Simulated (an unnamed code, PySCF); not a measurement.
# Timings for C2H9BO: PBE, CCSD(T) and more

C2H9BO (SMILES [BH3-][O+](C)C) has 13 atoms, and is taken here as neutral and with spin multiplicity 1. A run at the CCSD(T)/def2-TZVPP level (250 basis functions) needed 56 s in the unnamed code, on 4 threads of an Intel Xeon at 2.6 GHz.

Neighbour distances: C–O 1.43 Å, B–O 1.63 Å, C–H 1.09 Å, B–H 1.21 to 1.22 Å. Single points, run with the unnamed code. Each one ran with 4 threads of an Intel Xeon at 2.6 GHz.

| Method | Basis | Energy (hartree) | Correlation energy (hartree) | HOMO–LUMO gap (eV) | Dipole (D) | Wall time | Notes |
| --- | --- | --- | --- | --- | --- | --- | --- |
| LDA | def2-TZVPP (250 functions) | −180.10592 | – | 6.01 | – | 0.95 s |  |
| BLYP-D4 | def2-TZVPP (250 functions) | −181.66042 | – | 6.27 | – | 1.6 s |  |
| B97M-V | def2-TZVPP (250 functions) | −181.71805 | – | 6.88 | – | 5.5 s |  |
| r²SCAN-D4 | def2-TZVPP (250 functions) | −181.62112 | – | 7.08 | 4.69 | 2.8 s | also forces |
| HSE06-D4 | def2-TZVPP (250 functions) | −181.50122 | – | 7.78 | – | 1.9 s |  |
| PBE0-D4 | def2-TZVPP (250 functions) | −181.51288 | – | 8.56 | – | 1.8 s |  |
| r²SCANh-D4 | def2-TZVPP (250 functions) | −181.61410 | – | 7.92 | – | 2.7 s |  |
| PBE-QIDH | def2-TZVPP (250 functions) | −181.48611 | – | – | – | 3.4 s | 4 frozen orbitals |
| MP2 | def2-QZVPP (498 functions) | −181.33812 | −0.78042 | – | – | 16 s | 4 frozen orbitals |
| RPA@PBE | def2-TZVPP (250 functions) | −181.75425 | −1.24916 | – | – | 3.5 s | 4 frozen orbitals |
| CCSD(T) | def2-TZVPP (250 functions) | −181.35621 | −0.80760 | – | – | 56 s | 4 frozen orbitals |

On like hardware and at like settings, PBE-QIDH/def2-TZVPP took about 2.2 times as long as BLYP-D4/def2-TZVPP, RPA@PBE/def2-TZVPP about 2.3 times and CCSD(T)/def2-TZVPP about 36 times. No ratio to BLYP-D4/def2-TZVPP is drawn for r²SCAN-D4/def2-TZVPP or MP2/def2-QZVPP, since the runs differ in settings.

Another geometry was used too. Neighbour distances: C–O 1.42 Å, B–O 1.64 Å, C–H 1.09 to 1.10 Å, B–H 1.22 to 1.23 Å. NMR calculations, computed with PySCF 2.14.0 (with in-house routines). Settings: pcSseg-2 (270 functions); density fitting. Each run used 1 thread of an Arm Neoverse V1.

| Method | Mean C shielding (ppm) | Mean H shielding (ppm) | HOMO–LUMO gap (eV) |
| --- | --- | --- | --- |
| PBE | 106.8 | 27.78 | 5.95 |
| B3LYP | 108.7 | 28.08 | 7.58 |

The CCSD(T)/def2-TZVPP run was launched with `dft run in.yaml --threads 4 --pin off --events-out ev --progress --plain --max-ram 10444MiB`.

Each time is the wall time of a single run on a host shared with other jobs, which makes it rough. The times of the unnamed code are those of a development build of December 2026. Unless noted, its times include a search for a lower state from other starts. The results hold for the settings shown, and need not be converged.
